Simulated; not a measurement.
# The cost of calculations on InGeSiH2

InGeSiH2 (SMILES [SiH]1=[Ge][InH]1) has 5 atoms, and is taken here as neutral and with spin multiplicity 2. A run at the r²SCAN-D4/def2-SVP level (86 basis functions) finished in 9.3 s, on 1 thread of an Arm Neoverse V1. Every run below took under a minute.

Neighbour distances include: In–Ge 2.78 Å, In–Si 3.06 Å, Ge–Si 2.32 Å, In–H 1.98 Å. Single points, computed with an electronic-structure code. Settings: unrestricted. Each one ran with 1 thread of an Arm Neoverse V1.

| Method | Basis | Energy (hartree) | Wall time | Notes |
| --- | --- | --- | --- | --- |
| r²SCAN-D4 | def2-SVP (86 functions) | −2557.43770 | 9.3 s | no search from other starts; core potential |
| HF | STO-3G (56 functions) | −8021.20749 | 13 s |  |

No cost ratio is given, since the runs differ in settings. ⟨S²⟩ of the unrestricted determinant reaches 1.76, against 0.75 for a pure spin state.

The r²SCAN-D4/def2-SVP run was launched with `dft run input.yaml --threads 1 --pin off --max-ram 2610MiB --events-out events.jsonl --progress --plain --runs-dir runs`.

Each time is the wall time of a single run on a shared host, where other jobs can slow it. The times of the program are those of a development build of December 2026. Unless noted, its times include a search for a lower state from other starts. The results hold for the settings shown, and need not be converged.
